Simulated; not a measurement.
How long does G₀W₀@PBE take for CH?

The system is a crystal of composition CH. A run at the G₀W₀@PBE level (4 atoms, 6×6×4 k mesh) took 1.8 min, on 2 threads of an Arm Neoverse N1. Every run below took under five minutes.

Cell: 4 atoms, space group P-3m1, edges of 2.525, 2.525 and 4.620 Å, angles of 90°, 90° and 120°, 6.38 Å³ per atom. Single points, computed with an electronic-structure code. Settings: no spin polarisation. Each one ran with 2 threads of an Arm Neoverse N1.

Method    Basis        k mesh   Gap (eV)  Pressure (GPa)  Largest force (eV/Å)  Wall time  Notes
PBE       PAW, 420 eV  12×12×6  3.65      3.6             0.102                 2.2 s      also forces, stress and bands on a path
r²SCAN    PAW, 500 eV  12×12×6  3.91      0.5             0.071                 4.0 s      also forces, stress and bands on a path
HF        PAW, 420 eV  9×9×4    11.71     −1.0            0.613                 53 s       also forces, stress, bands on a path and fields on a grid
HSE06     PAW, 420 eV  9×9×4    4.82      −0.8            0.145                 47 s       also forces, stress, bands on a path and fields on a grid
PBE0      PAW, 420 eV  9×9×4    5.55      −0.8            0.144                 46 s       also forces, stress and bands on a path
G₀W₀@PBE  PAW, 420 eV  6×6×4    5.58      –               –                     1.8 min    188 empty bands; screening to 220 eV; contour deformation

On like hardware and at like settings, HSE06 took about 0.87 times as long as HF. A ratio under one can come from fewer iterations or a quieter host. No ratio to HF is drawn for PBE0 or G₀W₀@PBE, since the runs differ in settings. The 5.58 eV of G₀W₀@PBE is a quasiparticle gap; its starting point has 3.65 eV.

Starting cell: 4 atoms, space group P-3m1, edges of 2.531, 2.531 and 4.611 Å, angles of 90°, 90° and 120°, 6.39 Å³ per atom. Relaxations of cell and atoms, computed with an electronic-structure code. Settings: a 12×12×6 k mesh; no spin polarisation. Hardware for each run: 2 threads of an Arm Neoverse N1.

Method        Basis        Relaxed volume (Å³/atom)  Gap (eV)  Wall time
PBE-D4        PAW, 420 eV  6.48                      3.61      18 s
r²SCAN+rVV10  PAW, 500 eV  6.38                      3.83      17 s

No ratio is drawn from the two times, since the runs differ in settings.

The G₀W₀@PBE run was launched with:
    dft run input.yaml --threads 2 --pin off --max-ram 2211MiB --backend cpu --events-out ev --progress --plain --runs-dir out

Times are wall-clock times, each measured once on a shared host, where other jobs can slow it. The times of the program are those of a development build of December 2026. Gaps are read on the k mesh, which can miss the band edges. The results hold for the settings shown, and need not be converged.
